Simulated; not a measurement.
# B31BiN32 at 2 levels of theory: results, times and hardware

The system is a supercell of composition B31BiN32. A run at the HSE06 level (64 atoms, 1×1×1 shifted k mesh) needed 55 s, on 7 threads of an Arm Neoverse V2.

Starting cell: 64 atoms, edges of 7.212 Å, angles of 90°, 5.86 Å³ per atom. Relaxation of the atoms, run with an electronic-structure code. Further output: populations. Settings: plane waves to 420 eV with PAW; a 1×1×1 shifted k mesh; no spin polarisation; symmetry off. PBEsol took 32 s on 7 threads of an Arm Neoverse V2. Result: gap 1.70 eV.

Cell: 64 atoms, edges of 7.212 Å, angles of 90°, 5.86 Å³ per atom. Its atoms' positions may differ from those above. Single point with forces, populations and analysis of states, computed with an electronic-structure code. Settings: plane waves to 420 eV with PAW; a 1×1×1 shifted k mesh; no spin polarisation; symmetry off. HSE06 took 55 s on 7 threads of an Arm Neoverse V2. Result: gap 2.71 eV, largest force 0.390 eV/Å.

The HSE06 run was launched with `dft run in.yaml --threads 7 --pin off --max-ram 13300MiB --runs-dir r --events-out ev --progress --plain`.

Times are wall-clock times, each measured once on a shared host, where other jobs can slow it. The program was a development build of December 2026, and later builds may differ in speed. Gaps lie between the cell's highest filled and lowest empty level on the k mesh. The 1×1×1 mesh is coarse, and a denser one would cost more. Results belong to these settings; their convergence is not shown here.
